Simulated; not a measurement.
# Timings for CH3Ga: PBE, CCSDT(Q) and more

CH3Ga has 5 atoms, and is taken here as neutral and with spin multiplicity 3, which need not be its ground state. A run at the CCSDT(Q)/cc-pVTZ level (115 basis functions) took 28 s, on one NVIDIA H100 GPU and 2 threads of an AMD EPYC 7R13 (Zen 3). Every run below took under a minute.

Neighbour distances: Ga–C 1.77 Å, Ga–H 1.53 Å, C–H 1.08 Å. Single points, computed with an electronic-structure code. Settings: cc-pVTZ (115 functions); unrestricted.

| Method | Energy (hartree) | Correlation energy (hartree) | Wall time | Hardware | Notes |
| --- | --- | --- | --- | --- | --- |
| PBE | −1964.30227 | – | 12 s | 1 × NVIDIA H100 + 2 threads, AMD EPYC 7R13 (Zen 3) |  |
| r²SCAN | −1964.62317 | – | 8.0 s | 1 × NVIDIA H100 + 2 threads, AMD EPYC 7R13 (Zen 3) |  |
| HF | −1962.77913 | – | 10 s | 1 thread, AMD EPYC 7R13 (Zen 3) |  |
| B3LYP | −1964.70896 | – | 11 s | 1 × NVIDIA H100 + 2 threads, AMD EPYC 7R13 (Zen 3) |  |
| PBE0 | −1964.35139 | – | 6.5 s | 1 × NVIDIA H100 + 2 threads, AMD EPYC 7R13 (Zen 3) |  |
| ωB97M-V | −1964.51876 | – | 26 s | 1 × NVIDIA H100 + 2 threads, AMD EPYC 7R13 (Zen 3) |  |
| B2PLYP | −1964.19570 | – | 15 s | 1 × NVIDIA H100 + 2 threads, AMD EPYC 7R13 (Zen 3) | 15 frozen orbitals |
| RPA@PBE | −1963.15345 | −0.40543 | 12 s | 1 × NVIDIA H100 + 2 threads, AMD EPYC 7R13 (Zen 3) | 15 frozen orbitals |
| CCSD(T) | −1963.02155 | −0.24240 | 15 s | 1 × NVIDIA H100 + 2 threads, AMD EPYC 7R13 (Zen 3) | 15 frozen orbitals |
| CCSDT(Q) | −1963.02276 | −0.24360 | 28 s | 1 × NVIDIA H100 + 2 threads, AMD EPYC 7R13 (Zen 3) | 15 frozen orbitals |

No ratio to PBE is drawn for the higher levels, because of searches for a lower state. CCSDT(Q) lies 1.21 millihartree below CCSD(T). A busy host probably lengthened the runs of B3LYP and PBE0.

Another geometry was used too. Neighbour distances: Ga–C 1.96 Å, Ga–H 1.60 Å, C–H 1.09 Å. The geometry need not be a minimum. Single points, computed with an electronic-structure code. Each run used 1 thread of an Intel Xeon Platinum 8488C (Sapphire Rapids).

| Method | Basis | Energy (hartree) | Correlation energy (hartree) | Wall time | Notes |
| --- | --- | --- | --- | --- | --- |
| PBE | cc-pVDZ (56 functions) | −1964.25971 | – | 1.9 s | unrestricted |
| MP2 | cc-pVDZ (56 functions) | −1977.96357 | −0.16448 | 7.5 s | 15 frozen orbitals; unrestricted; scalar-relativistic; also forces |
| FIC-NEVPT4(SD)(4,7) | STO-3G (26 functions) | −1940.16980 | – | 5.5 s | restricted open-shell; no search from other starts; density fitting |

No ratio to PBE/cc-pVDZ is drawn for MP2/cc-pVDZ or FIC-NEVPT4(SD)(4,7)/STO-3G, since the runs differ in settings.

The CCSDT(Q)/cc-pVTZ run was launched with `dft run in.yaml --threads 2 --pin off --events-out ev --progress --plain --max-ram 24576MiB --backend cuda --devices 0, --max-vram 18GiB`.

Times are wall-clock times, each measured once on a shared host, where other jobs can slow it. Other jobs may have used the GPU too. The program was a development build of December 2026, and later builds may differ in speed. Unless noted, its times include a search for a lower state from other starts. The results hold for the settings shown, and need not be converged.
